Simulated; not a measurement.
# CHClGeLi at 4 levels of theory: results, times and hardware

CHClGeLi (SMILES [Li][CH][Ge][Cl]) has 5 atoms, and is taken here as neutral and with spin multiplicity 2. A run at the CCSD(T)/def2-SVP level (78 basis functions) took 22 s, on 1 thread of an Arm Neoverse V1.

Neighbour distances: Ge–Cl 2.26 Å, Ge–C 1.88 Å, Li–C 1.96 Å, C–H 1.11 Å. Single points, run with an electronic-structure code. Settings: unrestricted. Hardware for each run: 1 thread of an Arm Neoverse V1.

| Method | Basis | Energy (hartree) | Correlation energy (hartree) | Dipole (D) | Wall time | Notes |
| --- | --- | --- | --- | --- | --- | --- |
| PBE0 | def2-TZVPD (163 functions) | −2582.94157 | – | 8.39 | 18 s | also forces |
| MP2 | def2-TZVPP (154 functions) | −2581.36534 | −0.59707 | – | 25 s | 15 frozen orbitals |
| CCSD(T) | def2-SVP (78 functions) | −2580.79278 | −0.49861 | – | 22 s | 15 frozen orbitals |

No ratio to PBE0/def2-TZVPD is drawn for MP2/def2-TZVPP or CCSD(T)/def2-SVP, since the runs differ in settings.

Another geometry was used too. Neighbour distances: Ge–Cl 2.24 Å, Ge–C 1.93 Å, Li–C 1.90 Å, C–H 1.11 Å. Single point, computed with an electronic-structure code. Settings: def2-SVP (78 functions); unrestricted; no search from other starts. r²SCAN-D4 took 6.6 s on 1 thread of an Arm Neoverse V1. Result: energy −2582.88788 hartree.

The CCSD(T)/def2-SVP run was launched with `dft run input.yaml --threads 1 --pin off --max-ram 2610MiB --events-out events.jsonl --progress --plain --runs-dir runs`.

Times are wall-clock times, each measured once on a shared host, where other jobs can slow it. The times of the program are those of a development build of December 2026. Unless noted, its times include a search for a lower state from other starts. The results hold for the settings shown, and need not be converged.
